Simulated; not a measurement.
# Timings for C3H10AlGa: BLYP, CCSD(T) and more

C3H10AlGa (SMILES [CH3][GaH][Al]([CH3])[CH3]) has 15 atoms, and is taken here as neutral and with spin multiplicity 1. A run at the CCSD(T)/def2-SVP level (142 basis functions) needed 21 s, on 4 threads of an Arm Neoverse V1. Every run below took under a minute.

Neighbour distances include: Ga–Al 2.53 Å, Ga–C 1.99 Å, Al–C 1.96 Å, Ga–H 1.59 Å. Single points, run with an electronic-structure code. Each one ran with 4 threads of an Arm Neoverse V1.

| Method | Basis | Energy (hartree) | Correlation energy (hartree) | HOMO–LUMO gap (eV) | Dipole (D) | Wall time | Notes |
| --- | --- | --- | --- | --- | --- | --- | --- |
| BLYP-D4 | def2-TZVPP (323 functions) | −2287.69214 | – | 2.94 | – | 3.4 s |  |
| revPBE-D4 | def2-TZVPP (323 functions) | −2287.47606 | – | 3.06 | – | 3.3 s |  |
| B97M-V | def2-TZVPP (323 functions) | −2287.25658 | – | 3.28 | – | 15 s |  |
| r²SCAN-D4 | def2-TZVPP (323 functions) | −2287.56467 | – | 3.40 | 1.01 | 8.0 s | also forces |
| BHLYP-D4 | def2-TZVPP (323 functions) | −2287.58668 | – | 6.44 | – | 7.5 s |  |
| HSE06-D4 | def2-TZVPP (323 functions) | −2287.15102 | – | 4.01 | – | 7.5 s |  |
| PBE0-D4 | def2-TZVPP (323 functions) | −2287.16637 | – | 4.76 | – | 7.0 s |  |
| PBE-QIDH | def2-TZVPP (323 functions) | −2286.71510 | – | – | – | 11 s | 17 frozen orbitals |
| MP2 | def2-TZVPP (323 functions) | −2285.49427 | −0.84783 | – | – | 8.0 s | 17 frozen orbitals |
| RPA@PBE | def2-TZVPP (323 functions) | −2286.02429 | −1.44709 | – | – | 11 s | 17 frozen orbitals |
| CCSD(T) | def2-SVP (142 functions) | −2284.97632 | −0.79529 | – | – | 21 s | 17 frozen orbitals |

On like hardware and at like settings, PBE-QIDH/def2-TZVPP took about 3.2 times as long as BLYP-D4/def2-TZVPP, MP2/def2-TZVPP about 2.3 times and RPA@PBE/def2-TZVPP about 3.2 times. No ratio to BLYP-D4/def2-TZVPP is drawn for r²SCAN-D4/def2-TZVPP or CCSD(T)/def2-SVP, since the runs differ in settings.

The CCSD(T)/def2-SVP run was launched with `dft run in.yaml --threads 4 --pin off --events-out ev --progress --plain --max-ram 10444MiB`.

Each time is the wall time of a single run on a shared host, where other jobs can slow it. The program was a development build of December 2026, and later builds may differ in speed. Unless noted, its times include a search for a lower state from other starts. The results hold for the settings shown, and need not be converged.
